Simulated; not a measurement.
# The cost of calculations on C2H3FN2

C2H3FN2 (SMILES NC1=NC1F) has 8 atoms, and is taken here as neutral and with spin multiplicity 1. A run at the CCSD(T)/def2-TZVPP level (197 basis functions) finished in 91 s, on 2 threads of an Arm Neoverse V1. Every run below took under five minutes.

Neighbour distances include: C–F 1.37 Å, C–N 1.27 to 1.46 Å, C–C 1.41 Å, N–H 1.00 to 1.01 Å. Single points, run with an electronic-structure code. Each run used 2 threads of an Arm Neoverse V1.

| Method | Basis | Energy (hartree) | Correlation energy (hartree) | HOMO–LUMO gap (eV) | Dipole (D) | Wall time | Notes |
| --- | --- | --- | --- | --- | --- | --- | --- |
| LDA | def2-TZVPP (197 functions) | −285.20611 | – | 5.63 | – | 1.2 s |  |
| BLYP-D4 | def2-TZVPP (197 functions) | −287.37118 | – | 5.72 | – | 2.1 s |  |
| B97M-V | def2-TZVPP (197 functions) | −287.37154 | – | 6.51 | – | 8.5 s |  |
| r²SCAN-D4 | def2-TZVPP (197 functions) | −287.28010 | – | 6.27 | 4.35 | 4.7 s | also forces |
| HSE06-D4 | def2-TZVPP (197 functions) | −287.10437 | – | 7.49 | – | 3.2 s |  |
| PBE0-D4 | def2-TZVPP (197 functions) | −287.11826 | – | 8.28 | – | 2.9 s |  |
| r²SCANh-D4 | def2-TZVPP (197 functions) | −287.26311 | – | 7.24 | – | 5.5 s |  |
| PBE-QIDH | def2-TZVPP (197 functions) | −287.06747 | – | – | – | 5.5 s | 5 frozen orbitals |
| MP2 | def2-QZVPP (375 functions) | −286.92319 | −1.03822 | – | – | 19 s | 5 frozen orbitals |
| RPA@PBE | def2-TZVPP (197 functions) | −287.29893 | −1.48075 | – | – | 5.5 s | 5 frozen orbitals |
| CCSD(T) | def2-TZVPP (197 functions) | −286.89026 | −1.01802 | – | – | 91 s | 5 frozen orbitals |

With matching settings and hardware, PBE-QIDH/def2-TZVPP took about 4.4 times as long as LDA/def2-TZVPP, RPA@PBE/def2-TZVPP about 4.4 times and CCSD(T)/def2-TZVPP about 72 times. No ratio to LDA/def2-TZVPP is drawn for r²SCAN-D4/def2-TZVPP or MP2/def2-QZVPP, since the runs differ in settings.

The CCSD(T)/def2-TZVPP run was launched with `dft run in.yaml --threads 2 --pin off --events-out ev --progress --plain --max-ram 4352MiB`.

Times are wall-clock times, each measured once on a host shared with other jobs, which makes it rough. The times of the program are those of a development build of December 2026. Unless noted, its times include a search for a lower state from other starts. The results hold for the settings shown, and need not be converged.
